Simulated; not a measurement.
# What PBE and CCSD(T) cost for BAsH

BAsH has 3 atoms, and is taken here as neutral and with spin multiplicity 2. A run at the CCSD(T)/def2-QZVPP level (176 basis functions) needed 57 min, on 1 thread of an Arm Neoverse V2.

Neighbour distances: B–As 1.98 Å, As–H 1.55 Å. Single points, run with an electronic-structure code.

| Method | Basis | Energy (hartree) | Correlation energy (hartree) | Dipole (D) | Wall time | Hardware | Notes |
| --- | --- | --- | --- | --- | --- | --- | --- |
| PBE | cc-pVDZ (46 functions) | −2260.77591 | – | – | 3.0 s | 1 thread, AMD EPYC 7R13 (Zen 3) | unrestricted |
| B97M-V | cc-pVDZ (46 functions) | −2260.74652 | – | – | 7.5 s | 1 thread, AMD EPYC 7R13 (Zen 3) | unrestricted |
| r²SCAN | cc-pVDZ (46 functions) | −2261.12650 | – | 0.48 | 5.0 s | 1 thread, AMD EPYC 7R13 (Zen 3) | unrestricted; also forces |
| HF | cc-pVDZ (46 functions) | −2259.31519 | – | – | 1.8 s | 1 thread, AMD EPYC 7R13 (Zen 3) | unrestricted |
| B3LYP | cc-pVDZ (46 functions) | −2261.19802 | – | – | 1.6 s | 1 thread, AMD EPYC 7R13 (Zen 3) | unrestricted |
| PBE0 | cc-pVDZ (46 functions) | −2260.84160 | – | 0.45 | 1.9 s | 1 thread, AMD EPYC 7R13 (Zen 3) | unrestricted; also forces |
| ωB97M-V | cc-pVDZ (46 functions) | −2261.00700 | – | 0.46 | 6.5 s | 1 thread, AMD EPYC 7R13 (Zen 3) | unrestricted; also forces |
| B2PLYP | cc-pVDZ (46 functions) | −2260.69989 | – | – | 2.7 s | 1 thread, AMD EPYC 7R13 (Zen 3) | 15 frozen orbitals; unrestricted |
| RPA@PBE | cc-pVDZ (46 functions) | −2259.59589 | −0.31703 | – | 5.0 s | 1 thread, AMD EPYC 7R13 (Zen 3) | 15 frozen orbitals; unrestricted |
| CCSD(T) | cc-pVDZ (46 functions) | −2259.50802 | −0.20640 | – | 9.0 s | 1 thread, AMD EPYC 7R13 (Zen 3) | 15 frozen orbitals; restricted open-shell; also forces |
| CCSD(T) | def2-QZVPP (176 functions) | −2259.63850 | −0.25670 | – | 57 min | 1 thread, Arm Neoverse V2 | 15 frozen orbitals; restricted open-shell |
| CCSDT(Q) | cc-pVDZ (46 functions) | −2259.51049 | −0.20886 | – | 21 s | 1 thread, AMD EPYC 7R13 (Zen 3) | 15 frozen orbitals; restricted open-shell |
| CCSDTQ | cc-pVDZ (46 functions) | −2259.51059 | −0.20896 | – | 1.7 min | 1 × NVIDIA H100 + 2 threads, AMD EPYC 7R13 (Zen 3) | 15 frozen orbitals; restricted open-shell |

No ratio to PBE/cc-pVDZ is drawn for the higher levels, because of different hardware or settings or searches for a lower state. ⟨S²⟩ of the unrestricted determinant reaches 1.28, against 0.75 for a pure spin state. CCSDTQ/cc-pVDZ lies 2.57 millihartree below CCSD(T)/cc-pVDZ. The T1 diagnostic reaches 0.046, so coupled cluster is less dependable here than usual.

The CCSD(T)/def2-QZVPP run was launched with `dft run in.yaml --threads 1 --pin off --events-out ev --progress --plain --max-ram 2393MiB`.

Times are wall-clock times, each measured once on a host shared with other jobs, which makes it rough. Other jobs may have used the GPU too. The times of the program are those of a development build of December 2026. Unless noted, its times include a search for a lower state from other starts. Results belong to these settings; their convergence is not shown here.
